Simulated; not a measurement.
# B7F8: results and run times by method

B7F8 has 15 atoms, and is taken here with a charge of −1 and with spin multiplicity 1. A run at the MP2/def2-SVPD level (324 basis functions) took 24 s, on 4 threads of an Arm Neoverse V2, building on an earlier run.

Neighbour distances: B–F 1.35 to 1.43 Å, B–B 1.60 to 2.08 Å. Single points, computed with an electronic-structure code. Settings: no search from other starts. Each run used 4 threads of an Arm Neoverse V2.

| Method | Basis | Energy (hartree) | Correlation energy (hartree) | HOMO–LUMO gap (eV) | Wall time | Notes |
| --- | --- | --- | --- | --- | --- | --- |
| PBE-D4 | def2-SVPD (324 functions) | −971.56142 | – | 2.81 | 11 s | started from an earlier run |
| r²SCAN-D4 | def2-SVP (210 functions) | −972.04753 | – | 3.15 | 10 s | started from an earlier run; also forces |
| HF | 6-31G (135 functions) | −968.44715 | – | 10.78 | 1.3 s |  |
| B3LYP-D4 | 6-31G (135 functions) | −973.01610 | – | 4.42 | 3.7 s |  |
| PBE0-D4 | def2-SVPD (324 functions) | −971.56778 | – | 4.79 | 17 s | started from an earlier run |
| MP2 | def2-SVPD (324 functions) | −970.19252 | −2.18771 | – | 24 s | 15 frozen orbitals; started from an earlier run |

At the same numerical settings on the same kind of machine, B3LYP-D4/6-31G took about 2.8 times as long as HF/6-31G. No ratio to HF/6-31G is drawn for PBE0-D4/def2-SVPD or MP2/def2-SVPD, since the runs differ in settings.

The MP2/def2-SVPD run was launched with `dft run in.yaml --threads 4 --pin off --events-out ev --progress --plain --max-ram 6963MiB`.

Each time is the wall time of a single run on a host shared with other jobs, which makes it rough. The times of the program are those of a development build of December 2026. Results belong to these settings; their convergence is not shown here.
